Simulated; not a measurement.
# CH5AlBF: results and run times by method

CH5AlBF has 9 atoms, and is taken here as neutral and with spin multiplicity 1. A run at the r²SCAN-D4/def2-SVP level (85 basis functions) finished in 1.2 s, on 2 threads of an Arm Neoverse V2. Every run below took under ten seconds.

Neighbour distances: Al–B 2.03 Å, C–F 1.37 Å, C–H 1.09 to 1.10 Å, B–H 1.20 Å. No bond of normal length joins CH3F and AlBH2, which come within 2.82 Å. Single points, run with an electronic-structure code. Hardware for each run: 2 threads of an Arm Neoverse V2.
- r²SCAN-D4 (def2-SVP, 85 functions; no search from other starts): 1.2 s; energy −407.76431 hartree
- HF (STO-3G, 29 functions): 0.10 s; energy −401.57179 hartree

No ratio is drawn from the two times, since the runs differ in settings.

The r²SCAN-D4/def2-SVP run was launched with `dft run input.yaml --threads 2 --pin off --max-ram 4350MiB --events-out events.jsonl --progress --plain --runs-dir runs`.

Times are wall-clock times, each measured once on a host shared with other jobs, which makes it rough. The program was a development build of December 2026, and later builds may differ in speed. Unless noted, its times include a search for a lower state from other starts. Results belong to these settings; their convergence is not shown here.
